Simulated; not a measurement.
# What PBE and HSE06 cost for Ga16AlN15H

The system is a supercell of composition Ga16AlN15H with a charge of −1 per cell. A run at the HSE06 level (33 atoms, 1×1×1 shifted k mesh) finished in 28 s, on one NVIDIA H100 GPU and 2 threads of an AMD EPYC 7R13 (Zen 3), building on an earlier run. Every run below took under a minute.

Cell: 33 atoms, edges of 6.437, 6.437 and 10.487 Å, angles of 90°, 90° and 120°, 11.40 Å³ per atom. Single points with forces, run with an electronic-structure code. Settings: a 1×1×1 shifted k mesh; no spin polarisation. Each one ran with one NVIDIA H100 GPU and 2 threads of an AMD EPYC 7R13 (Zen 3).
- LDA (plane waves to 420 eV with PAW (an earlier set)): 8.7 s; gap 2.07 eV, largest force 0.107 eV/Å
- PBE (plane waves to 550 eV with PAW (an earlier set)): 8.8 s; gap 2.12 eV, largest force 0.013 eV/Å
- r²SCAN (plane waves to 500 eV with PAW (an earlier set)): 16 s; gap 2.47 eV, largest force 0.230 eV/Å
- HSE06 (plane waves to 420 eV with PAW (an earlier set); started from an earlier run; also populations and analysis of states): 28 s; gap 3.22 eV, largest force 0.172 eV/Å

No ratio to PBE is drawn for r²SCAN or HSE06, since the runs differ in settings. The gap is 1.15 eV wider with HSE06 than with LDA. At one k point in this cell, the results of HSE06 may be off.

Each time is the wall time of a single run on a shared host, where other jobs can slow it. Other jobs may have used the GPU too. The program was a development build of December 2026, and later builds may differ in speed. Gaps lie between the cell's highest filled and lowest empty level on the k mesh. The 1×1×1 mesh is coarse, and a denser one would cost more. Results belong to these settings; their convergence is not shown here.
